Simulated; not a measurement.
# The cost of calculations on C3H7BBrF

C3H7BBrF has 13 atoms, and is taken here as neutral and with spin multiplicity 1. A run at the r²SCAN-D4/def2-SVP level (137 basis functions) took 6.9 s, on 2 threads of an AMD EPYC (Zen 3). Every run below took under ten seconds.

Neighbour distances include: C–Br 2.00 Å, B–Br 2.51 Å, B–F 1.32 Å, C–C 1.51 to 1.52 Å. Single points, run with an electronic-structure code. Hardware for each run: 2 threads of an AMD EPYC (Zen 3).
- r²SCAN-D4 (def2-SVP, 137 functions; no search from other starts): 6.9 s; energy −2816.80385 hartree
- HF (STO-3G, 50 functions): 1.1 s; energy −2783.44389 hartree

No cost ratio is given, since the runs differ in settings.

The r²SCAN-D4/def2-SVP run was launched with `dft run input.yaml --threads 2 --pin off --max-ram 4350MiB --events-out events.jsonl --progress --plain --runs-dir runs`.

Times are wall-clock times, each measured once on a shared host, where other jobs can slow it. The program was a development build of December 2026, and later builds may differ in speed. Unless noted, its times include a search for a lower state from other starts. The results hold for the settings shown, and need not be converged.
